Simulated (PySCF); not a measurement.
# The cost of calculations on TaH4S4

TaH4S4 has 9 atoms, and is taken here with a charge of +1 and with spin multiplicity 1. A run at the B3LYP level (124 basis functions) finished in 7.7 s in PySCF, on 2 threads of an Arm Neoverse V2, building on an earlier run.

Neighbour distances: Ta–S 2.37 Å, S–H 1.35 Å. Single points with forces, run with PySCF 2.14.0. Settings: Ta def2-SVP with ECP60, S def2-SVP, H def2-SVP (124 functions); density fitting; started from an earlier run. Hardware for each run: 2 threads of an Arm Neoverse V2.
- PBE: 8.7 s; energy −1650.84906 hartree, HOMO–LUMO gap 1.55 eV
- M06-L: 12 s; energy −1651.54810 hartree, HOMO–LUMO gap 2.08 eV
- B3LYP: 7.7 s; energy −1651.57244 hartree, HOMO–LUMO gap 2.74 eV
- ωB97X: 11 s; energy −1651.46441 hartree, HOMO–LUMO gap 7.17 eV

No ratio to PBE is drawn for M06-L, B3LYP or ωB97X, because of a start from an earlier run.

The B3LYP run was launched with `OMP_NUM_THREADS=2 python run.py`.

Times are wall-clock times, each measured once on a shared host, where other jobs can slow it. The results hold for the settings shown, and need not be converged.
